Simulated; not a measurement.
# What PBE and HSE06 cost for WB17N18

The system is a supercell of composition WB17N18 with a charge of +2 per cell. A run at the HSE06 level (36 atoms, 1×1×1 shifted k mesh) finished in 60 s, on 8 threads of an Arm Neoverse V1, building on an earlier run.

Cell: 36 atoms, edges of 7.465, 7.465 and 6.495 Å, angles of 90°, 90° and 120°, 8.71 Å³ per atom. Single points with forces, run with an electronic-structure code. Settings: a 1×1×1 shifted k mesh; spin-polarised; total moment held. Hardware for each run: 8 threads of an Arm Neoverse V1.

| Method | Basis | Gap (eV) | Largest force (eV/Å) | Net moment (μB) | Wall time | Notes |
| --- | --- | --- | --- | --- | --- | --- |
| LDA | PAW (an earlier set), 420 eV | 0.23 | 0.485 | 1.00 | 4.9 s |  |
| PBE | PAW (an earlier set), 550 eV | 0.37 | 0.028 | 1.00 | 7.7 s |  |
| r²SCAN | PAW (an earlier set), 500 eV | 0.75 | 0.532 | 1.00 | 11 s |  |
| HSE06 | PAW (an earlier set), 420 eV | 1.79 | 0.998 | 1.00 | 60 s | started from an earlier run; also populations, field gradients and analysis of states |

No ratio to PBE is drawn for r²SCAN or HSE06, since the runs differ in settings. From LDA to HSE06 the gap goes from 0.23 to 1.79 eV.

The HSE06 run was launched with `dft run input.yaml --threads 8 --pin off --max-ram 19783MiB --backend cpu --events-out ev --progress --plain --runs-dir out`.

Times are wall-clock times, each measured once on a host shared with other jobs, which makes it rough. The times of the program are those of a development build of December 2026. With spin, its times can include a search for a lower state. Gaps lie between the cell's highest filled and lowest empty level on the k mesh. The 1×1×1 mesh is coarse, and a denser one would cost more. Results belong to these settings; their convergence is not shown here.
